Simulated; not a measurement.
# Au2Cu: results and run times by method

Au2Cu has 3 atoms, and is taken here as neutral and with spin multiplicity 2. A run at the CCSD(T)/def2-TZVP level (125 basis functions) took 47 s, on 4 threads of an Arm Neoverse V2, building on an earlier run.

Neighbour distances: Au–Au 2.58 Å, Au–Cu 2.43 Å. Single points, run with an electronic-structure code. Settings: def2-TZVP (125 functions); unrestricted; no search from other starts; core potential; started from an earlier run. Hardware for each run: 4 threads of an Arm Neoverse V2.

| Method | Energy (hartree) | Correlation energy (hartree) | Dipole (D) | Wall time | Notes |
| --- | --- | --- | --- | --- | --- |
| BLYP-D4 | −1912.10931 | – | – | 3.0 s |  |
| PBE-D4 | −1911.87162 | – | 2.51 | 2.6 s | also forces |
| r²SCAN-D4 | −1912.12161 | – | – | 5.5 s |  |
| HF | −1908.54003 | – | – | 1.4 s |  |
| PBE0-D4 | −1911.76599 | – | – | 2.7 s |  |
| CCSD(T) | −1909.72593 | −1.18590 | – | 47 s | 9 frozen orbitals |

No ratio to PBE-D4 is drawn for r²SCAN-D4, PBE0-D4 or CCSD(T), since the runs differ in settings.

The CCSD(T) run was launched with `dft run in.yaml --threads 4 --pin off --events-out ev --progress --plain --max-ram 3916MiB`.

Times are wall-clock times, each measured once on a host shared with other jobs, which makes it rough. The program was a development build of December 2026, and later builds may differ in speed. Results belong to these settings; their convergence is not shown here.
